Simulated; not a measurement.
# The cost of calculations on B3Si4

B3Si4 has 7 atoms, and is taken here with a charge of −1 and with spin multiplicity 1. A run at the CCSD(T)/def2-TZVPD level (283 basis functions) needed 10 min, on 4 threads of an Arm Neoverse V2, building on an earlier run.

Neighbour distances: Si–Si 2.30 to 2.36 Å, B–Si 1.92 to 2.16 Å, B–B 1.57 to 1.80 Å. Single points, run with an electronic-structure code. Settings: no search from other starts. Each run used 4 threads of an Arm Neoverse V2.

| Method | Basis | Energy (hartree) | Correlation energy (hartree) | HOMO–LUMO gap (eV) | Wall time | Notes |
| --- | --- | --- | --- | --- | --- | --- |
| PBE-D4 | def2-TZVPD (283 functions) | −1231.86832 | – | 1.20 | 4.8 s | started from an earlier run |
| revPBE-D4 | def2-TZVPD (283 functions) | −1232.33628 | – | 1.21 | 4.8 s | started from an earlier run |
| r²SCAN-D4 | def2-TZVPD (283 functions) | −1232.38711 | – | 1.36 | 10 s | started from an earlier run |
| HF | STO-3G (51 functions) | −1215.03840 | – | 6.90 | 0.20 s |  |
| B3LYP-D4 | def2-TZVPD (283 functions) | −1232.60677 | – | 2.11 | 7.0 s | started from an earlier run |
| PBE0-D4 | def2-TZVPD (283 functions) | −1231.95589 | – | 2.41 | 12 s | started from an earlier run; also forces |
| RPA@PBE | def2-TZVPD (283 functions) | −1230.85166 | −1.27729 | – | 9.0 s | 23 frozen orbitals; started from an earlier run |
| CCSD(T) | def2-TZVPD (283 functions) | −1230.52191 | −0.87378 | – | 10 min | 23 frozen orbitals; started from an earlier run |

No ratio to PBE-D4/def2-TZVPD is drawn for the higher levels, because of different settings or a start from an earlier run. The highest filled level lies above zero in at least one run, where the extra charge is then held only by the finite basis.

The CCSD(T)/def2-TZVPD run was launched with `dft run in.yaml --threads 4 --pin off --events-out ev --progress --plain --max-ram 4787MiB`.

Each time is the wall time of a single run on a host shared with other jobs, which makes it rough. The program was a development build of December 2026, and later builds may differ in speed. The results hold for the settings shown, and need not be converged.
